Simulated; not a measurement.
# C2H3NO at 8 levels of theory: results, times and hardware

C2H3NO has 7 atoms, and is taken here with a charge of +1 and with spin multiplicity 2. A run at the CCSD(T)/def2-TZVPP level (166 basis functions) finished in 3.8 min, on 2 threads of an Arm Neoverse N1. Every run below took under five minutes.

Neighbour distances include: C–O 1.37 Å, C–N 1.23 Å, C–C 1.31 Å, O–H 0.96 Å. Single points, run with an electronic-structure code. Settings: unrestricted. Each one ran with 2 threads of an Arm Neoverse N1.

| Method | Basis | Energy (hartree) | Correlation energy (hartree) | Wall time | Notes |
| --- | --- | --- | --- | --- | --- |
| PBE-D4 | def2-TZVPP (166 functions) | −207.46431 | – | 3.9 s |  |
| r²SCAN-D4 | def2-TZVPP (166 functions) | −207.58356 | – | 9.5 s |  |
| B3LYP-D4 | def2-TZVPP (166 functions) | −207.69910 | – | 6.0 s |  |
| PBE0-D4 | def2-TZVPP (166 functions) | −207.45574 | – | 5.5 s |  |
| ωB97M-V | def2-TZVPP (166 functions) | −207.61757 | – | 17 s |  |
| B2PLYP | def2-TZVPP (166 functions) | −207.53477 | – | 10 s | 4 frozen orbitals |
| MP2 | def2-QZVPP (318 functions) | −207.28490 | −0.76296 | 57 s | 4 frozen orbitals |
| CCSD(T) | def2-TZVPP (166 functions) | −207.28185 | −0.76874 | 3.8 min | 4 frozen orbitals |

No ratio to PBE-D4/def2-TZVPP is drawn for the higher levels, because of different settings or searches for a lower state.

The CCSD(T)/def2-TZVPP run was launched with `dft run in.yaml --threads 2 --pin off --events-out ev --progress --plain --max-ram 4352MiB`.

Times are wall-clock times, each measured once on a shared host, where other jobs can slow it. The program was a development build of December 2026, and later builds may differ in speed. Unless noted, its times include a search for a lower state from other starts. The results hold for the settings shown, and need not be converged.
